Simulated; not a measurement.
# BSnClF at 2 levels of theory: results, times and hardware

BSnClF has 4 atoms, and is taken here as neutral and with spin multiplicity 2. A run at the r²SCAN-D4/def2-SVP level (72 basis functions) took 8.4 s, on 1 thread of an AMD EPYC (Zen 3).

Neighbour distances: Sn–Cl 2.63 Å, B–Sn 2.19 Å, B–Cl 1.87 Å, B–F 1.32 Å. Single points, computed with an electronic-structure code. Settings: unrestricted. Hardware for each run: 1 thread of an AMD EPYC (Zen 3).

| Method | Basis | Energy (hartree) | Wall time | Notes |
| --- | --- | --- | --- | --- |
| r²SCAN-D4 | def2-SVP (72 functions) | −798.99735 | 8.4 s | no search from other starts; core potential |
| HF | STO-3G (46 functions) | −6540.32105 | 4.2 s |  |

No ratio is drawn from the two times, since the runs differ in settings.

The r²SCAN-D4/def2-SVP run was launched with `dft run input.yaml --threads 1 --pin off --max-ram 2610MiB --events-out events.jsonl --progress --plain --runs-dir runs`.

Each time is the wall time of a single run on a shared host, where other jobs can slow it. The program was a development build of December 2026, and later builds may differ in speed. Unless noted, its times include a search for a lower state from other starts. The results hold for the settings shown, and need not be converged.
